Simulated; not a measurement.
# Pb8Se5S3: results and run times by method

The system is a periodic cell of composition Pb8Se5S3. A run at the HSE06 level (64 atoms, 1×1×1 k mesh) finished in 36 s, on one NVIDIA GB200 GPU and 8 threads of an Arm Neoverse V2.

Cell: 64 atoms, space group P1, edges of 12.050 Å, angles of 90°, 27.34 Å³ per atom. Single point with forces, populations and analysis of states, computed with an electronic-structure code. Settings: plane waves to 420 eV with PAW; a 1×1×1 k mesh; no spin polarisation. HSE06 took 36 s on one NVIDIA GB200 GPU and 8 threads of an Arm Neoverse V2. Result: gap 0.68 eV, largest force 0.116 eV/Å.

Starting cell: 64 atoms, space group P1, edges of 12.048 Å, angles of 90°, 27.33 Å³ per atom. Relaxation of the atoms and part of the cell, computed with an electronic-structure code. Further output: populations. Settings: plane waves to 420 eV with PAW; a 1×1×1 shifted k mesh; no spin polarisation; symmetry off. PBEsol took 5.2 s on one NVIDIA GB200 GPU and 8 threads of an Arm Neoverse V2. Result: relaxed volume 27.34 Å³/atom, gap 1.38 eV.

The HSE06 run was launched with `dft run in.yaml --threads 8 --pin off --max-ram 118750MiB --runs-dir r --events-out ev --progress --plain --backend cuda --devices 0, --max-vram 170GiB`.

Each time is the wall time of a single run on a shared host, where other jobs can slow it. Other jobs may have used the GPU too. The program was a development build of December 2026, and later builds may differ in speed. Gaps are read on the k mesh, which can miss the band edges. The results hold for the settings shown, and need not be converged.
